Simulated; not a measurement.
The cost of calculations on LiB16N16

The system is a supercell of composition LiB16N16 with a charge of +1 per cell. A run at the HSE06 level (33 atoms, 1×1×1 shifted k mesh) finished in 7.2 s, on 8 threads of an Arm Neoverse V1. Every run below took under ten seconds.

Cell: 33 atoms, edges of 6.277 Å, angles of 109.5°, 5.77 Å³ per atom. Single points with forces, computed with an electronic-structure code. Settings: no spin polarisation. Hardware for each run: 8 threads of an Arm Neoverse V1.

Method  Basis                         k mesh         Gap (eV)  Largest force (eV/Å)  Wall time
LDA     PAW (an earlier set), 420 eV  1×1×1 shifted  8.05      0.094                 0.84 s
PBE     PAW (an earlier set), 420 eV  2×2×2 shifted  6.15      0.058                 1.2 s
r²SCAN  PAW (an earlier set), 500 eV  1×1×1 shifted  8.82      0.107                 1.3 s
HSE06   PAW (an earlier set), 420 eV  1×1×1 shifted  9.81      0.105                 7.2 s

No ratio to PBE is drawn for r²SCAN or HSE06, since the runs differ in settings. From LDA to HSE06 the gap goes from 8.05 to 9.81 eV.

The HSE06 run was launched with:
    dft run input.yaml --threads 8 --pin off --max-ram 19783MiB --backend cpu --events-out ev --progress --plain --runs-dir out

Times are wall-clock times, each measured once on a host shared with other jobs, which makes it rough. The times of the program are those of a development build of December 2026. Gaps lie between the cell's highest filled and lowest empty level on the k mesh. The 1×1×1 mesh is coarse, and a denser one would cost more. The results hold for the settings shown, and need not be converged.
